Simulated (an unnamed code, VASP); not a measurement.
The cost of calculations on LiZnO2

The system is a crystal of composition LiZnO2. A run at the r²SCAN level (4 atoms, 8×8×8 k mesh) needed 11 min in VASP, with 1 MPI rank on an Intel Xeon Platinum 8375C (Ice Lake).

Cell: 4 atoms, space group R-3m, edges of 5.140 Å, angles of 33.9°, 9.44 Å³ per atom. Single point with forces and stress, computed with VASP 6.6.1. Settings: plane waves to 830 eV with PAW (Li_sv, O, Zn); an 8×8×8 k mesh; no spin polarisation. r²SCAN took 11 min with 1 MPI rank on an Intel Xeon Platinum 8375C (Ice Lake). Result: no gap, pressure −6.9 GPa, largest force 0.245 eV/Å.

The time of r²SCAN includes a first step with PBE, which took 2.7 min.

The cell is the same as above. Single point with forces, stress, populations and analysis of states, run with the unnamed code. Settings: plane waves to 420 eV with PAW; an 18×18×18 k mesh; spin-polarised; PBEsol. Result: no gap, pressure −6.4 GPa, largest force 0.304 eV/Å, net moment 1.00 μB.

Each step of the r²SCAN run was launched with:
    mpirun -np 1 vasp_std > vasp.out

Times are wall-clock times, each measured once on a shared host, where other jobs can slow it. The unnamed code was a development build of December 2026. Results belong to these settings; their convergence is not shown here.
